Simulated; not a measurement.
# The cost of calculations on CH3AlSSe

CH3AlSSe has 7 atoms, and is taken here as neutral and with spin multiplicity 1. A run at the CCSD(T)/def2-TZVPP level (205 basis functions) took 1.9 min, on 2 threads of an Arm Neoverse V1.

Neighbour distances include: C–Se 1.83 Å, Al–S 2.36 Å, C–S 1.66 Å, Al–C 1.97 Å. Single points, run with an electronic-structure code. Hardware for each run: 2 threads of an Arm Neoverse V1.

| Method | Basis | Energy (hartree) | Correlation energy (hartree) | HOMO–LUMO gap (eV) | Dipole (D) | Wall time | Notes |
| --- | --- | --- | --- | --- | --- | --- | --- |
| LDA | def2-TZVPP (205 functions) | −3075.88762 | – | 2.46 | – | 1.9 s |  |
| revPBE-D4 | def2-TZVPP (205 functions) | −3081.78785 | – | 2.53 | – | 3.2 s |  |
| B97M-V | def2-TZVPP (205 functions) | −3081.51158 | – | 2.95 | – | 13 s |  |
| r²SCAN-D4 | def2-TZVPP (205 functions) | −3082.01395 | – | 2.81 | 2.44 | 8.0 s | also forces |
| HSE06-D4 | def2-TZVPP (205 functions) | −3081.50471 | – | 3.70 | – | 6.0 s |  |
| PBE0-D4 | def2-TZVPP (205 functions) | −3081.51735 | – | 4.47 | – | 5.0 s |  |
| ωB97X-V | def2-TZVPP (205 functions) | −3081.76012 | – | 8.84 | – | 13 s |  |
| PBE-QIDH | def2-TZVPP (205 functions) | −3081.01068 | – | – | – | 9.0 s | 20 frozen orbitals |
| MP2 | def2-QZVPP (376 functions) | −3079.99877 | −1.01792 | – | – | 28 s | 20 frozen orbitals |
| RPA@PBE | def2-TZVPP (205 functions) | −3079.97709 | −1.12738 | – | – | 7.0 s | 20 frozen orbitals |
| CCSD(T) | def2-TZVPP (205 functions) | −3079.66644 | −0.75297 | – | – | 1.9 min | 20 frozen orbitals |

At the same numerical settings on the same kind of machine, PBE-QIDH/def2-TZVPP took about 4.9 times as long as LDA/def2-TZVPP, RPA@PBE/def2-TZVPP about 3.8 times and CCSD(T)/def2-TZVPP about 63 times. No ratio to LDA/def2-TZVPP is drawn for r²SCAN-D4/def2-TZVPP or MP2/def2-QZVPP, since the runs differ in settings.

The CCSD(T)/def2-TZVPP run was launched with `dft run in.yaml --threads 2 --pin off --events-out ev --progress --plain --max-ram 4352MiB`.

Each time is the wall time of a single run on a shared host, where other jobs can slow it. The program was a development build of December 2026, and later builds may differ in speed. Unless noted, its times include a search for a lower state from other starts. The results hold for the settings shown, and need not be converged.
